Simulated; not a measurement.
AlC216: results and run times by method

The system is a supercell of composition AlC216 with a charge of +1 per cell. A run at the HSE06 level (217 atoms, 1×1×1 shifted k mesh) took 81 s, on one NVIDIA GB300 GPU and 8 threads of an Arm Neoverse V2. Every run below took under five minutes.

Cell: 217 atoms, edges of 10.661 Å, angles of 90°, 5.58 Å³ per atom. Single point with forces, populations and analysis of states, computed with an electronic-structure code. Settings: plane waves to 420 eV with PAW; a 1×1×1 shifted k mesh; no spin polarisation; symmetry off. HSE06 took 81 s on one NVIDIA GB300 GPU and 8 threads of an Arm Neoverse V2. Result: gap 3.35 eV, largest force 0.402 eV/Å.

Starting cell: 217 atoms, edges of 10.661 Å, angles of 90°, 5.58 Å³ per atom. Its atoms' positions may differ from those above. Relaxation of the atoms, computed with an electronic-structure code. Further output: populations. Settings: plane waves to 420 eV with PAW; a 1×1×1 shifted k mesh; no spin polarisation; symmetry off. PBEsol took 34 s on one NVIDIA GB300 GPU and 8 threads of an Arm Neoverse V2. Result: gap 2.13 eV.

The HSE06 run was launched with:
    dft run in.yaml --threads 8 --pin off --max-ram 118750MiB --runs-dir r --events-out ev --progress --plain --backend cuda --devices 0,

Each time is the wall time of a single run on a host shared with other jobs, which makes it rough. Other jobs may have used the GPU too. The times of the program are those of a development build of December 2026. Gaps lie between the cell's highest filled and lowest empty level on the k mesh. Results belong to these settings; their convergence is not shown here.
